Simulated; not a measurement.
# Ag3H3: results and run times by method

Ag3H3 has 6 atoms, and is taken here with a charge of +1 and with spin multiplicity 2. A run at the CCSD(T)/def2-SVP level (108 basis functions) finished in 2.1 min, on 4 threads of an Arm Neoverse V2, building on an earlier run.

Neighbour distances: Ag–Ag 2.79 to 2.92 Å, Ag–H 1.71 to 2.00 Å, H–H 0.77 Å. Single points, computed with an electronic-structure code. Settings: unrestricted; no search from other starts; core potential; started from an earlier run. Hardware for each run: 4 threads of an Arm Neoverse V2.

| Method | Basis | Energy (hartree) | Correlation energy (hartree) | Wall time | Notes |
| --- | --- | --- | --- | --- | --- |
| BLYP-D4 | def2-TZVP (138 functions) | −442.44098 | – | 3.0 s |  |
| PBE-D4 | def2-TZVP (138 functions) | −442.56668 | – | 2.5 s |  |
| B97M-V | def2-TZVP (138 functions) | −442.50631 | – | 12 s |  |
| r²SCAN-D4 | def2-TZVP (138 functions) | −442.67950 | – | 6.0 s |  |
| HF | def2-TZVP (138 functions) | −439.88825 | – | 1.3 s |  |
| CAM-B3LYP-D4 | def2-TZVP (138 functions) | −442.43240 | – | 3.8 s |  |
| HSE06-D4 | def2-TZVP (138 functions) | −442.51327 | – | 3.4 s |  |
| PBE0-D4 | def2-TZVP (138 functions) | −442.51646 | – | 4.0 s | also forces |
| B2PLYP | def2-TZVP (138 functions) | −442.09063 | – | 4.9 s | no frozen orbitals |
| MP2 | def2-TZVP (138 functions) | −441.33603 | −1.44778 | 2.1 s | no frozen orbitals |
| RPA@PBE | def2-TZVP (138 functions) | −441.74028 | −1.92008 | 5.0 s | no frozen orbitals |
| CCSD(T) | def2-SVP (108 functions) | −440.82255 | −1.03708 | 2.1 min | no frozen orbitals |

No ratio to PBE-D4/def2-TZVP is drawn for the higher levels, because of different settings or a start from an earlier run.

The CCSD(T)/def2-SVP run was launched with `dft run in.yaml --threads 4 --pin off --events-out ev --progress --plain --max-ram 3916MiB`.

Each time is the wall time of a single run on a host shared with other jobs, which makes it rough. The program was a development build of December 2026, and later builds may differ in speed. The results hold for the settings shown, and need not be converged.
